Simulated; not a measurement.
# The cost of calculations on SnN2H3F

SnN2H3F (SMILES N[NH][Sn][F]) has 7 atoms, and is taken here as neutral and with spin multiplicity 3, which need not be its ground state. A run at the PBE0/def2-TZVPD level (197 basis functions) took 6.3 s, on 2 threads of an Intel Xeon 6975P-C (Granite Rapids).

Neighbour distances: Sn–F 2.14 Å, Sn–N 2.45 Å, N–N 1.32 Å, N–H 1.01 to 1.02 Å. Single points, computed with an electronic-structure code. Settings: unrestricted. Hardware for each run: 2 threads of an Intel Xeon 6975P-C (Granite Rapids).

| Method | Basis | Energy (hartree) | Wall time | Notes |
| --- | --- | --- | --- | --- |
| r²SCAN-D4 | def2-SVP (83 functions) | −425.22658 | 1.3 s | no search from other starts; core potential |
| HF | STO-3G (45 functions) | −6170.42549 | 0.74 s |  |

No ratio is drawn from the two times, since the runs differ in settings.

Another geometry was used too. Neighbour distances: Sn–F 1.98 Å, Sn–N 2.04 Å, N–N 1.40 Å, N–H 1.02 Å. Single point, computed with an electronic-structure code. Settings: def2-TZVPD (197 functions); unrestricted; core potential. PBE0 took 6.3 s on 2 threads of an Intel Xeon 6975P-C (Granite Rapids). Result: energy −425.26268 hartree.

The PBE0/def2-TZVPD run was launched with `dft run input.yaml --threads 2 --pin off --max-ram 4350MiB --events-out events.jsonl --progress --plain --runs-dir runs`.

Times are wall-clock times, each measured once on a host shared with other jobs, which makes it rough. The times of the program are those of a development build of December 2026. Unless noted, its times include a search for a lower state from other starts. Results belong to these settings; their convergence is not shown here.
